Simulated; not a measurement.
C5HCoN5: results and run times by method

C5HCoN5 has 12 atoms, and is taken here with a charge of −3 and with spin multiplicity 1. A run at the MP2/def2-SVPD level (242 basis functions) needed 9.5 s, on 6 threads of an Intel Xeon at 2.7 GHz, building on an earlier run. Every run below took under a minute.

Neighbour distances: Co–C 1.91 to 1.96 Å, C–N 1.19 Å, Co–H 1.51 Å. Single points, run with an electronic-structure code. Settings: no search from other starts; started from an earlier run. Each run used 6 threads of an Intel Xeon at 2.7 GHz.

Method      Basis                       Energy (hartree)  Correlation energy (hartree)  HOMO–LUMO gap (eV)  Wall time  Notes
BLYP-D4     def2-TZVPD (427 functions)  −1847.78439       –                             3.31                7.5 s
PBE-D4      def2-TZVPD (427 functions)  −1847.00576       –                             3.32                9.0 s      also forces
r²SCAN-D4   def2-TZVPD (427 functions)  −1847.48157       –                             4.15                11 s
PBE0-D4     def2-TZVPD (427 functions)  −1846.93001       –                             5.69                16 s
r²SCANh-D4  def2-TZVPD (427 functions)  −1847.40621       –                             5.04                16 s
MP2         def2-SVPD (242 functions)   −1844.73107       −2.03465                      –                   9.5 s      15 frozen orbitals

No ratio to PBE-D4/def2-TZVPD is drawn for the higher levels, since the runs differ in settings. The highest filled level lies above zero in at least one run, where the extra charge is then held only by the finite basis.

The MP2/def2-SVPD run was launched with:
    dft run in.yaml --threads 6 --pin off --events-out ev --progress --plain --max-ram 7833MiB

Times are wall-clock times, each measured once on a shared host, where other jobs can slow it. The times of the program are those of a development build of December 2026. The results hold for the settings shown, and need not be converged.
